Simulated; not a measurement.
# CH7BO: results and run times by method

CH7BO has 10 atoms, and is taken here as neutral and with spin multiplicity 1. A run at the CCSD(T)/def2-TZVPP level (191 basis functions) finished in 41 s, on 2 threads of an Arm Neoverse V1. Every run below took under a minute.

Neighbour distances include: B–O 1.72 Å, B–C 1.59 Å, O–H 0.96 Å, C–H 1.09 to 1.10 Å. Single points, run with an electronic-structure code. Each run used 2 threads of an Arm Neoverse V1.

| Method | Basis | Energy (hartree) | Correlation energy (hartree) | HOMO–LUMO gap (eV) | Wall time | Notes |
| --- | --- | --- | --- | --- | --- | --- |
| LDA | def2-TZVPP (191 functions) | −141.18878 | – | – | 1.1 s |  |
| PBE-D4 | def2-TZVPP (191 functions) | −142.25165 | – | – | 1.7 s |  |
| B97M-V | def2-TZVPP (191 functions) | −142.42734 | – | – | 7.5 s |  |
| r²SCAN-D4 | def2-TZVPP (191 functions) | −142.35643 | – | – | 3.3 s |  |
| HF | STO-3G (22 functions) | −139.68449 | – | – | 0.10 s |  |
| B3LYP-D4 | def2-TZVPP (191 functions) | −142.46253 | – | – | 2.3 s |  |
| PBE0-D4 | def2-TZVPP (191 functions) | −142.27159 | – | 7.54 | 2.2 s |  |
| ωB97M-V | def2-TZVPP (191 functions) | −142.36276 | – | – | 7.5 s |  |
| B2PLYP | def2-TZVPP (191 functions) | −142.31960 | – | – | 3.8 s | 3 frozen orbitals |
| MP2 | def2-QZVPP (381 functions) | −142.14395 | −0.60344 | – | 16 s | 3 frozen orbitals |
| RPA@PBE | def2-TZVPP (191 functions) | −142.45622 | −0.95200 | – | 3.8 s | 3 frozen orbitals |
| CCSD(T) | def2-TZVPP (191 functions) | −142.15298 | −0.61946 | – | 41 s | 3 frozen orbitals |

On like hardware and at like settings, B2PLYP/def2-TZVPP took about 2.2 times as long as PBE-D4/def2-TZVPP, RPA@PBE/def2-TZVPP about 2.2 times and CCSD(T)/def2-TZVPP about 24 times. No ratio to PBE-D4/def2-TZVPP is drawn for MP2/def2-QZVPP, since the runs differ in settings.

The CCSD(T)/def2-TZVPP run was launched with `dft run in.yaml --threads 2 --pin off --events-out ev --progress --plain --max-ram 4352MiB`.

Each time is the wall time of a single run on a host shared with other jobs, which makes it rough. The times of the program are those of a development build of December 2026. Unless noted, its times include a search for a lower state from other starts. The results hold for the settings shown, and need not be converged.
